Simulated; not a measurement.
Na16I15Br: results and run times by method

The system is a periodic cell of composition Na16I15Br. A run at the HSE06 level (64 atoms, 1×1×1 k mesh) needed 50 s, on one NVIDIA GB300 GPU and 8 threads of an Arm Neoverse V2. Every run below took under a minute.

Cell: 64 atoms, edges of 12.756 Å, angles of 90°, 32.43 Å³ per atom. Single point with forces, populations and analysis of states, run with an electronic-structure code. Settings: plane waves to 420 eV with PAW; a 1×1×1 k mesh; no spin polarisation. HSE06 took 50 s on one NVIDIA GB300 GPU and 8 threads of an Arm Neoverse V2. Result: gap 4.74 eV, largest force 0.021 eV/Å.

Starting cell: 64 atoms, edges of 12.743 Å, angles of 90°, 32.33 Å³ per atom. Relaxation of the atoms and part of the cell, run with an electronic-structure code. Further output: populations. Settings: plane waves to 420 eV with PAW; a 1×1×1 shifted k mesh; no spin polarisation; symmetry off. PBEsol took 9.4 s on one NVIDIA GB300 GPU and 8 threads of an Arm Neoverse V2. Result: relaxed volume 32.43 Å³/atom, gap 4.15 eV.

The HSE06 run was launched with:
    dft run in.yaml --threads 8 --pin off --max-ram 118750MiB --runs-dir r --events-out ev --progress --plain --backend cuda --devices 0,

Each time is the wall time of a single run on a host shared with other jobs, which makes it rough. Other jobs may have used the GPU too. The program was a development build of December 2026, and later builds may differ in speed. Gaps are read on the k mesh, which can miss the band edges. The results hold for the settings shown, and need not be converged.
